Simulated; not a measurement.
# In3GaN4: results and run times by method

The system is a periodic cell of composition In3GaN4. A run at the HSE06 level (64 atoms, 1×1×1 shifted k mesh) took 30 s, on one NVIDIA GB300 GPU and 8 threads of an Arm Neoverse V2. Every run below took under a minute.

Cell: 64 atoms, space group P1, edges of 9.724 Å, angles of 90°, 14.37 Å³ per atom. Single point with forces, populations and analysis of states, run with an electronic-structure code. Settings: plane waves to 420 eV with PAW; a 1×1×1 shifted k mesh; no spin polarisation; symmetry off. HSE06 took 30 s on one NVIDIA GB300 GPU and 8 threads of an Arm Neoverse V2. Result: gap 2.42 eV, largest force 0.108 eV/Å.

Starting cell: 64 atoms, space group P1, edges of 9.729 Å, angles of 90°, 14.39 Å³ per atom. Relaxation of the atoms and part of the cell, computed with an electronic-structure code. Further output: populations. Settings: plane waves to 420 eV with PAW; a 1×1×1 shifted k mesh; no spin polarisation; symmetry off. PBEsol took 8.0 s on one NVIDIA GB300 GPU and 8 threads of an Arm Neoverse V2. Result: relaxed volume 14.37 Å³/atom, gap 1.42 eV.

The HSE06 run was launched with `dft run in.yaml --threads 8 --pin off --max-ram 118750MiB --runs-dir r --events-out ev --progress --plain --backend cuda --devices 0,`.

Each time is the wall time of a single run on a host shared with other jobs, which makes it rough. Other jobs may have used the GPU too. The times of the program are those of a development build of December 2026. Gaps are read on the k mesh, which can miss the band edges. The results hold for the settings shown, and need not be converged.
